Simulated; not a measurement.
# How long does HSE06 take for MgCd3O4?

The system is a periodic cell of composition MgCd3O4. A run at the HSE06 level (64 atoms, 1×1×1 k mesh) needed 7.0 min, on 7 threads of an Arm Neoverse V2.

Cell: 64 atoms, space group P1, edges of 9.191 Å, angles of 90°, 12.13 Å³ per atom. Single points with forces, populations and analysis of states, run with an electronic-structure code. Settings: a 1×1×1 k mesh; no spin polarisation. Each run used 7 threads of an Arm Neoverse V2.

| Method | Basis | Gap (eV) | Largest force (eV/Å) | Wall time |
| --- | --- | --- | --- | --- |
| r²SCAN | PAW, 500 eV | 0.53 | 0.086 | 28 s |
| HSE06 | PAW, 420 eV | 1.37 | 0.143 | 7.0 min |

No ratio is drawn from the two times, since the runs differ in settings.

The HSE06 run was launched with `dft run in.yaml --threads 7 --pin off --max-ram 26600MiB --runs-dir r --events-out ev --progress --plain`.

Times are wall-clock times, each measured once on a host shared with other jobs, which makes it rough. The program was a development build of December 2026, and later builds may differ in speed. Gaps are read on the k mesh, which can miss the band edges. Results belong to these settings; their convergence is not shown here.
